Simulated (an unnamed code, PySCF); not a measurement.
# C6H18OSi2 at 13 levels of theory: results, times and hardware

C6H18OSi2 (SMILES C[Si](C)(C)O[Si](C)(C)C) has 27 atoms, and is taken here as neutral and with spin multiplicity 1. A run at the CCSD(T)/def2-TZVPP level (553 basis functions) finished in 1.7 min in the unnamed code, on one NVIDIA H100 GPU and 4 threads of an AMD EPYC 7R13 (Zen 3).

Neighbour distances: Si–O 1.64 Å, Si–C 1.86 to 1.87 Å, C–H 1.09 Å. Single points, run with the unnamed code. Each run used one NVIDIA H100 GPU and 4 threads of an AMD EPYC 7R13 (Zen 3).

| Method | Basis | Energy (hartree) | Correlation energy (hartree) | HOMO–LUMO gap (eV) | Dipole (D) | Wall time | Notes |
| --- | --- | --- | --- | --- | --- | --- | --- |
| LDA | def2-TZVPP (553 functions) | −888.85356 | – | 6.26 | – | 3.1 s |  |
| revPBE-D4 | def2-TZVPP (553 functions) | −893.84753 | – | 6.38 | – | 4.8 s |  |
| B97M-V | def2-TZVPP (553 functions) | −893.86340 | – | 6.78 | – | 6.0 s |  |
| r²SCAN-D4 | def2-TZVPP (553 functions) | −893.78641 | – | 7.33 | 0.40 | 5.0 s | also forces |
| CAM-B3LYP-D4 | def2-TZVPP (553 functions) | −893.88573 | – | 10.58 | – | 4.9 s |  |
| HSE06-D4 | def2-TZVPP (553 functions) | −893.37714 | – | 7.67 | – | 5.5 s |  |
| PBE0-D4 | def2-TZVPP (553 functions) | −893.41108 | – | 8.44 | – | 4.7 s |  |
| PBE-QIDH | def2-TZVPP (553 functions) | −893.18778 | – | – | – | 5.5 s | 17 frozen orbitals |
| MP2 | def2-QZVPP (1079 functions) | −892.44301 | −1.65443 | – | – | 16 s | 17 frozen orbitals |
| RPA@PBE | def2-TZVPP (553 functions) | −893.28325 | −2.62457 | – | – | 12 s | 17 frozen orbitals |
| CCSD(T) | def2-TZVPP (553 functions) | −892.46724 | −1.71239 | – | – | 1.7 min | 17 frozen orbitals |

No ratio to LDA/def2-TZVPP is drawn for the higher levels, because of different settings or a GPU on a shared host.

Another geometry was used too. Neighbour distances: Si–O 1.63 Å, Si–C 1.90 to 1.91 Å, C–H 1.09 Å. NMR calculations, run with PySCF 2.14.0 (with in-house routines). Settings: density fitting. Each run used 1 thread of an Arm Neoverse V1.

| Method | Basis | Mean C shielding (ppm) | Mean H shielding (ppm) | HOMO–LUMO gap (eV) | Notes |
| --- | --- | --- | --- | --- | --- |
| KT3 | 6-31G* (170 functions) | 190.2 | 32.51 | 7.26 | also field gradients and fields on a grid |
| B97-2 | def2-SVP (224 functions) | 193.0 | 31.89 | 8.70 |  |

The CCSD(T)/def2-TZVPP run was launched with `dft run in.yaml --threads 4 --pin off --events-out ev --progress --plain --max-ram 66560MiB --backend cuda --devices 0, --max-vram 37GiB`.

Each time is the wall time of a single run on a host shared with other jobs, which makes it rough. Other jobs may have used the GPU too. The times of the unnamed code are those of a development build of December 2026. Unless noted, its times include a search for a lower state from other starts. The results hold for the settings shown, and need not be converged.
